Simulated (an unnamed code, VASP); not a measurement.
# The cost of calculations on Mg3P4Te

The system is a crystal of composition Mg3P4Te. A relaxation of cell and atoms at the r²SCAN+rVV10 level (8 atoms, 6×6×6 k mesh) took 49 s in the unnamed code, on 4 threads of an Arm Neoverse V2.

Starting cell: 8 atoms, space group I-42m, edges of 7.042 Å, angles of 130.5°, 130.5° and 72.7°, 24.69 Å³ per atom. Relaxation of cell and atoms, run with the unnamed code. Settings: plane waves to 500 eV with PAW; a 6×6×6 k mesh; no spin polarisation. r²SCAN+rVV10 took 49 s on 4 threads of an Arm Neoverse V2. Result: relaxed volume 24.68 Å³/atom, gap 1.07 eV.

The cell is the same as at the start above. Single point with forces and stress, run with VASP 6.6.1. Settings: plane waves to 600 eV with PAW (Mg, P, Te); a 6×6×6 k mesh; no spin polarisation; PBEsol. Result: gap 0.75 eV, pressure 0.0 GPa.

The r²SCAN+rVV10 run was launched with `dft run input.yaml --threads 4 --pin off --max-ram 4608MiB --backend cpu --events-out ev --progress --plain --runs-dir out`.

Times are wall-clock times, each measured once on a host shared with other jobs, which makes it rough. The times of the unnamed code are those of a development build of December 2026. Gaps are read on the k mesh, which can miss the band edges. The results hold for the settings shown, and need not be converged.
